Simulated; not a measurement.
# How long does CCSD(T) take for SnSiN2H7?

SnSiN2H7 has 11 atoms, and is taken here with a charge of +1 and with spin multiplicity 1. A run at the CCSD(T)/def2-SVP level (107 basis functions) finished in 9.0 s, on 2 threads of an Intel Xeon 6975P-C (Granite Rapids). Every run below took under ten seconds.

Neighbour distances include: Sn–Si 2.56 Å, Sn–N 2.39 Å, Si–N 1.69 Å, Sn–H 2.01 Å. Single points, computed with an electronic-structure code. Settings: core potential. Each run used 2 threads of an Intel Xeon 6975P-C (Granite Rapids).
- PBE0 (def2-TZVPD, 236 functions; also forces): 6.0 s; energy −617.12678 hartree, HOMO–LUMO gap 4.87 eV
- MP2 (def2-TZVPP, 252 functions; 11 frozen orbitals): 6.0 s; energy −616.00711 hartree, correlation energy −0.87031 hartree
- CCSD(T) (def2-SVP, 107 functions; 11 frozen orbitals): 9.0 s; energy −615.50422 hartree, correlation energy −0.61527 hartree

No ratio to PBE0/def2-TZVPD is drawn for MP2/def2-TZVPP or CCSD(T)/def2-SVP, since the runs differ in settings.

The CCSD(T)/def2-SVP run was launched with `dft run input.yaml --threads 2 --pin off --max-ram 4350MiB --events-out events.jsonl --progress --plain --runs-dir runs`.

Times are wall-clock times, each measured once on a shared host, where other jobs can slow it. The times of the program are those of a development build of December 2026. Unless noted, its times include a search for a lower state from other starts. The results hold for the settings shown, and need not be converged.
